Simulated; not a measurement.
The cost of calculations on SnH2O2Cl2

SnH2O2Cl2 (SMILES [OH][Sn]([OH])([Cl])[Cl]) has 7 atoms, and is taken here as neutral and with spin multiplicity 1. A run at the CCSD(T)/def2-TZVPP level (224 basis functions) finished in 66 s, on 4 threads of an Intel Xeon Platinum 8488C (Sapphire Rapids). Every run below took under five minutes.

Neighbour distances: Sn–Cl 2.29 to 2.30 Å, Sn–O 1.93 to 1.94 Å, O–H 0.96 Å. Single points, computed with an electronic-structure code. Settings: core potential. Each run used 4 threads of an Intel Xeon Platinum 8488C (Sapphire Rapids).

Method        Basis                       Energy (hartree)  Correlation energy (hartree)  HOMO–LUMO gap (eV)  Dipole (D)  Wall time  Notes
LDA           def2-TZVPP (224 functions)  −1282.20040       –                             4.35                –           0.75 s
revPBE-D4     def2-TZVPP (224 functions)  −1286.42607       –                             4.53                –           1.0 s
B97M-V        def2-TZVPP (224 functions)  −1286.30397       –                             5.26                –           3.3 s
r²SCAN-D4     def2-TZVPP (224 functions)  −1286.53795       –                             5.12                1.95        2.2 s      also forces
CAM-B3LYP-D4  def2-TZVPP (224 functions)  −1286.55609       –                             9.46                –           2.0 s
HSE06-D4      def2-TZVPP (224 functions)  −1286.11062       –                             6.28                –           1.9 s
PBE0-D4       def2-TZVPP (224 functions)  −1286.13418       –                             7.06                –           1.7 s
B2PLYP        def2-TZVPP (224 functions)  −1286.02411       –                             –                   –           2.7 s      16 frozen orbitals
MP2           def2-QZVPP (396 functions)  −1284.97985       −1.46915                      –                   –           8.5 s      16 frozen orbitals
RPA@PBE       def2-TZVPP (224 functions)  −1285.17328       −1.77514                      –                   –           2.7 s      16 frozen orbitals
CCSD(T)       def2-TZVPP (224 functions)  −1284.71643       −1.24228                      –                   –           66 s       16 frozen orbitals

At the same numerical settings on the same kind of machine, B2PLYP/def2-TZVPP took about 2.7 times as long as revPBE-D4/def2-TZVPP, RPA@PBE/def2-TZVPP about 2.7 times and CCSD(T)/def2-TZVPP about 66 times. No ratio to revPBE-D4/def2-TZVPP is drawn for r²SCAN-D4/def2-TZVPP or MP2/def2-QZVPP, since the runs differ in settings.

The CCSD(T)/def2-TZVPP run was launched with:
    dft run in.yaml --threads 4 --pin off --events-out ev --progress --plain --max-ram 10444MiB

Times are wall-clock times, each measured once on a shared host, where other jobs can slow it. The program was a development build of December 2026, and later builds may differ in speed. Unless noted, its times include a search for a lower state from other starts. The results hold for the settings shown, and need not be converged.
